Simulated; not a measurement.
# Timings for CH2BMg: PBE, CCSD(T) and more

CH2BMg has 5 atoms, and is taken here as neutral and with spin multiplicity 2. A run at the CCSD(T)/def2-TZVPP level (122 basis functions) took 40 s, on 2 threads of an Arm Neoverse V2. Every run below took under five minutes.

Neighbour distances: Mg–C 2.03 Å, B–C 1.37 Å, Mg–H 1.70 Å, B–H 1.18 Å. Single points, run with an electronic-structure code. Settings: def2-TZVPP (122 functions); unrestricted. Each one ran with 2 threads of an Arm Neoverse V2.

| Method | Energy (hartree) | Correlation energy (hartree) | Wall time | Notes |
| --- | --- | --- | --- | --- |
| PBE-D4 | −263.89269 | – | 77 s |  |
| r²SCAN-D4 | −264.04735 | – | 56 s |  |
| B3LYP-D4 | −264.15340 | – | 28 s |  |
| PBE0-D4 | −263.92161 | – | 41 s |  |
| ωB97M-V | −264.07390 | – | 4.2 min |  |
| CCSD(T) | −263.69730 | −0.46628 | 40 s | 3 frozen orbitals |

No ratio to PBE-D4 is drawn for the higher levels, because of different settings or searches for a lower state.

The CCSD(T) run was launched with `dft run in.yaml --threads 2 --pin off --events-out ev --progress --plain --max-ram 4352MiB`.

Times are wall-clock times, each measured once on a host shared with other jobs, which makes it rough. The program was a development build of December 2026, and later builds may differ in speed. Unless noted, its times include a search for a lower state from other starts. Results belong to these settings; their convergence is not shown here.
